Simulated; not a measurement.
# The cost of calculations on CsLiWO4

The system is a crystal of composition CsLiWO4. A run at the HSE06 level (7 atoms, 4×4×4 k mesh) needed 1.9 min, on 4 threads of an Arm Neoverse V2. Every run below took under five minutes.

Cell: 7 atoms, space group I-4, edges of 5.872 Å, angles of 119.4°, 119.4° and 91°, 20.62 Å³ per atom. Single points with forces, stress and bands on a path, computed with an electronic-structure code. Settings: no spin polarisation. Each one ran with 4 threads of an Arm Neoverse V2.
- PBE (plane waves to 420 eV with PAW; 6×6×6 mesh; also fields on a grid): 7.7 s; gap 4.82 eV, pressure 2.5 GPa, largest force 0.526 eV/Å
- r²SCAN (plane waves to 500 eV with PAW; 6×6×6 mesh): 13 s; gap 5.32 eV, pressure 0.0 GPa, largest force 0.001 eV/Å
- HSE06 (plane waves to 420 eV with PAW; 4×4×4 mesh; also fields on a grid): 1.9 min; gap 6.26 eV, pressure −0.6 GPa, largest force 0.442 eV/Å
- PBE0 (plane waves to 420 eV with PAW; 4×4×4 mesh): 97 s; gap 7.01 eV, pressure −0.6 GPa, largest force 0.434 eV/Å

No ratio to PBE is drawn for r²SCAN, HSE06 or PBE0, since the runs differ in settings.

Starting cell: 7 atoms, space group I-4, edges of 5.967 Å, angles of 119.8°, 119.8° and 90.4°, 21.54 Å³ per atom. Relaxation of cell and atoms, run with an electronic-structure code. Further output: fields on a grid. Settings: plane waves to 500 eV with PAW; a 6×6×6 k mesh; no spin polarisation. r²SCAN took 48 s on 4 threads of an Arm Neoverse V2. Result: relaxed volume 20.62 Å³/atom, gap 5.32 eV.

The HSE06 run was launched with `dft run input.yaml --threads 4 --pin off --max-ram 5529MiB --backend cpu --events-out ev --progress --plain --runs-dir out`.

Each time is the wall time of a single run on a shared host, where other jobs can slow it. The times of the program are those of a development build of December 2026. Gaps are read on the k mesh, which can miss the band edges. Results belong to these settings; their convergence is not shown here.
